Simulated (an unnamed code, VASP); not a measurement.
# The cost of calculations on K2TeCl6

The system is a crystal of composition K2TeCl6. A run at the HSE06 level (9 atoms, 4×4×4 k mesh) needed 61 s in the unnamed code, on one NVIDIA H100 GPU and 2 threads of an AMD EPYC 7R13 (Zen 3).

Cell: 9 atoms, space group Fm-3m, edges of 7.095 Å, angles of 60°, 28.06 Å³ per atom. Single points with forces, stress and bands on a path, computed with the unnamed code. Settings: a 4×4×4 k mesh; no spin polarisation.

| Method | Basis | Gap (eV) | Pressure (GPa) | Largest force (eV/Å) | Wall time | Hardware |
| --- | --- | --- | --- | --- | --- | --- |
| PBE | PAW, 420 eV | 2.40 | 1.8 | 0.078 | 5.5 s | 2 threads, Arm Neoverse V1 |
| r²SCAN | PAW, 500 eV | 2.61 | 0.7 | 0.016 | 7.0 s | 2 threads, AMD EPYC 7R13 (Zen 3) |
| HSE06 | PAW, 420 eV | 3.11 | 0.8 | 0.208 | 61 s | 1 × NVIDIA H100 + 2 threads, AMD EPYC 7R13 (Zen 3) |
| PBE0 | PAW, 420 eV | 3.80 | 0.7 | 0.216 | 71 s | 1 × NVIDIA H100 + 2 threads, AMD EPYC 7R13 (Zen 3) |

No ratio to PBE is drawn for r²SCAN, HSE06 or PBE0, since the runs differ in hardware or settings. The gap is 0.71 eV wider with HSE06 than with PBE.

Starting cell: 9 atoms, space group Fm-3m, edges of 7.137 Å, angles of 60°, 28.56 Å³ per atom. Relaxation of cell and atoms, run with VASP 6.6.1. Settings: plane waves to 550 eV with PAW (Cl, K_sv, Te); a 4×4×4 k mesh; no spin polarisation. r²SCAN+rVV10 result: relaxed volume 27.97 Å³/atom, gap 2.61 eV.

r²SCAN+rVV10 includes a first relaxation with PBE.

Each step of the r²SCAN+rVV10 run was launched with `mpirun -np 1 vasp_std > vasp.out`.

Each time is the wall time of a single run on a host shared with other jobs, which makes it rough. Other jobs may have used the GPU too. The times of the unnamed code are those of a development build of December 2026. Gaps are read on the k mesh, which can miss the band edges. The results hold for the settings shown, and need not be converged.
